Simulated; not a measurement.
# BGeH3 at 13 levels of theory: results, times and hardware

BGeH3 has 5 atoms, and is taken here with a charge of +1 and with spin multiplicity 2. A run at the CCSDT(Q)/cc-pVTZ level (115 basis functions) took 32 s, on one NVIDIA H100 GPU and 2 threads of an AMD EPYC 7R13 (Zen 3). Every run below took under a minute.

Neighbour distances: B–Ge 2.04 Å, Ge–H 1.54 Å. Single points, run with an electronic-structure code.

| Method | Basis | Energy (hartree) | Correlation energy (hartree) | Wall time | Hardware | Notes |
| --- | --- | --- | --- | --- | --- | --- |
| PBE | cc-pVTZ (115 functions) | −2102.85827 | – | 18 s | 1 × NVIDIA H100 + 2 threads, AMD EPYC 7R13 (Zen 3) | unrestricted |
| revPBE | cc-pVTZ (115 functions) | −2103.06161 | – | 21 s | 1 × NVIDIA H100 + 2 threads, AMD EPYC 7R13 (Zen 3) | unrestricted |
| r²SCAN | cc-pVDZ (56 functions) | −2103.11963 | – | 6.0 s | 1 thread, Arm Neoverse V1 | unrestricted; also forces |
| HF | def2-mTZVP (64 functions) | −2101.37066 | – | 1.1 s | 1 thread, Arm Neoverse V1 | unrestricted; also forces |
| B3LYP | cc-pVTZ (115 functions) | −2103.27810 | – | 20 s | 1 × NVIDIA H100 + 2 threads, AMD EPYC 7R13 (Zen 3) | unrestricted |
| PBE0 | cc-pVDZ (56 functions) | −2102.84675 | – | 3.0 s | 1 thread, Arm Neoverse V1 | unrestricted; also forces |
| ωB97M-V | cc-pVDZ (56 functions) | −2103.00690 | – | 12 s | 1 thread, Arm Neoverse V1 | unrestricted; also forces |
| B2PLYP | cc-pVTZ (115 functions) | −2102.78022 | – | 22 s | 1 × NVIDIA H100 + 2 threads, AMD EPYC 7R13 (Zen 3) | 15 frozen orbitals; unrestricted |
| MP2 | 6-31G* (56 functions) | −2101.36590 | −0.28298 | 0.57 s | 1 thread, Arm Neoverse V1 | 10 frozen orbitals; unrestricted; density fitting |
| RPA@PBE | cc-pVTZ (115 functions) | −2101.74414 | −0.36692 | 22 s | 1 × NVIDIA H100 + 2 threads, AMD EPYC 7R13 (Zen 3) | 15 frozen orbitals; unrestricted |
| SC-NEVPT2(9,6) | 6-31G (44 functions) | −2101.08324 | – | 2.8 s | 1 thread, Arm Neoverse V1 | frozen core; restricted open-shell |
| CCSD(T) | cc-pVDZ (56 functions) | −2101.51434 | −0.17073 | 6.5 s | 1 thread, Arm Neoverse V1 | 15 frozen orbitals; unrestricted; also forces |
| CCSDT(Q) | cc-pVTZ (115 functions) | −2101.62104 | −0.20045 | 32 s | 1 × NVIDIA H100 + 2 threads, AMD EPYC 7R13 (Zen 3) | 15 frozen orbitals; unrestricted |

No ratio to PBE/cc-pVTZ is drawn for the higher levels, because of different hardware or settings or searches for a lower state. A busy host probably lengthened several of these runs.

The CCSDT(Q)/cc-pVTZ run was launched with `dft run in.yaml --threads 2 --pin off --events-out ev --progress --plain --max-ram 24576MiB --backend cuda --devices 0, --max-vram 18GiB`.

Times are wall-clock times, each measured once on a shared host, where other jobs can slow it. Other jobs may have used the GPU too. The program was a development build of December 2026, and later builds may differ in speed. Unless noted, its times include a search for a lower state from other starts. The results hold for the settings shown, and need not be converged.
